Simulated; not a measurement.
# Timings for TaMo23S48: PBE, HSE06 and more

The system is a supercell of composition TaMo23S48 with a charge of −1 per cell. A run at the HSE06 level (72 atoms, 1×1×1 shifted k mesh) needed 47 s, on one NVIDIA H100 GPU and 4 threads of an AMD EPYC 7R13 (Zen 3), building on an earlier run. Every run below took under a minute.

Cell: 72 atoms, edges of 10.816, 10.816 and 12.083 Å, angles of 90°, 90° and 120°, 17.00 Å³ per atom. Single points with forces, run with an electronic-structure code. Settings: no spin polarisation. Each run used one NVIDIA H100 GPU and 4 threads of an AMD EPYC 7R13 (Zen 3).

| Method | Basis | k mesh | Gap (eV) | Largest force (eV/Å) | Wall time | Notes |
| --- | --- | --- | --- | --- | --- | --- |
| PBE | PAW (an earlier set), 420 eV | 2×2×2 shifted | 1.11 | 0.051 | 57 s | started from an earlier run; also populations and analysis of states |
| r²SCAN | PAW (an earlier set), 500 eV | 1×1×1 shifted | 1.72 | 0.226 | 11 s |  |
| HSE06 | PAW (an earlier set), 420 eV | 1×1×1 shifted | 2.20 | 0.564 | 47 s | started from an earlier run; also populations and analysis of states |

No ratio to PBE is drawn for r²SCAN or HSE06, since the runs differ in settings.

Each time is the wall time of a single run on a shared host, where other jobs can slow it. Other jobs may have used the GPU too. The program was a development build of December 2026, and later builds may differ in speed. Gaps lie between the cell's highest filled and lowest empty level on the k mesh. The results hold for the settings shown, and need not be converged.
